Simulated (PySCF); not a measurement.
The cost of calculations on C4H7FOS

C4H7FOS (SMILES COC1CC(F)S1) has 14 atoms, and is taken here as neutral and with spin multiplicity 1. An NMR calculation at the PBE0/pcSseg-1 level (161 basis functions) took 16 s in PySCF, on 1 thread of an Arm Neoverse V1.

Neighbour distances include: C–S 1.83 to 1.88 Å, C–F 1.36 Å, C–O 1.37 to 1.42 Å, C–C 1.53 to 1.54 Å. NMR calculation, run with PySCF 2.14.0 (with in-house routines). Settings: pcSseg-1 (161 functions); density fitting. PBE0 took 16 s on 1 thread of an Arm Neoverse V1. Result: mean C shielding 118.7 ppm, mean H shielding 27.44 ppm, HOMO–LUMO gap 6.91 eV.

Another geometry was used too. Neighbour distances include: C–S 1.81 to 1.84 Å, C–F 1.37 Å, C–O 1.39 to 1.41 Å, C–C 1.53 to 1.54 Å. Single point, computed with PySCF 2.14.0 (with in-house routines). Settings: def2-SVP (137 functions); density fitting; continuum solvent, dichloromethane. BLYP took 6.2 s on 1 thread of an Arm Neoverse V1. Result: energy −729.36819 hartree, HOMO–LUMO gap 5.07 eV, dipole 2.06 D.

Times are wall-clock times, each measured once on a shared host, where other jobs can slow it. Results belong to these settings; their convergence is not shown here.
